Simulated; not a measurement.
# What HF and r²SCAN cost for C3H10S2Si

C3H10S2Si (SMILES CCSCS[SiH3]) has 16 atoms, and is taken here as neutral and with spin multiplicity 1. A run at the r²SCAN-D4/def2-SVP level (146 basis functions) needed 2.1 s, on 4 threads of an Arm Neoverse V1. Every run below took under ten seconds.

Neighbour distances include: Si–S 2.15 Å, C–S 1.81 to 1.82 Å, C–C 1.52 Å, Si–H 1.45 to 1.46 Å. Single points, run with an electronic-structure code. Each run used 4 threads of an Arm Neoverse V1.

| Method | Basis | Energy (hartree) | Wall time | Notes |
| --- | --- | --- | --- | --- |
| r²SCAN-D4 | def2-SVP (146 functions) | −1205.64126 | 2.1 s | no search from other starts |
| HF | STO-3G (52 functions) | −1190.02836 | 0.22 s |  |

No cost ratio is given, since the runs differ in settings.

The r²SCAN-D4/def2-SVP run was launched with `dft run input.yaml --threads 4 --pin off --max-ram 7830MiB --events-out events.jsonl --progress --plain --runs-dir runs`.

Each time is the wall time of a single run on a host shared with other jobs, which makes it rough. The program was a development build of December 2026, and later builds may differ in speed. Unless noted, its times include a search for a lower state from other starts. The results hold for the settings shown, and need not be converged.
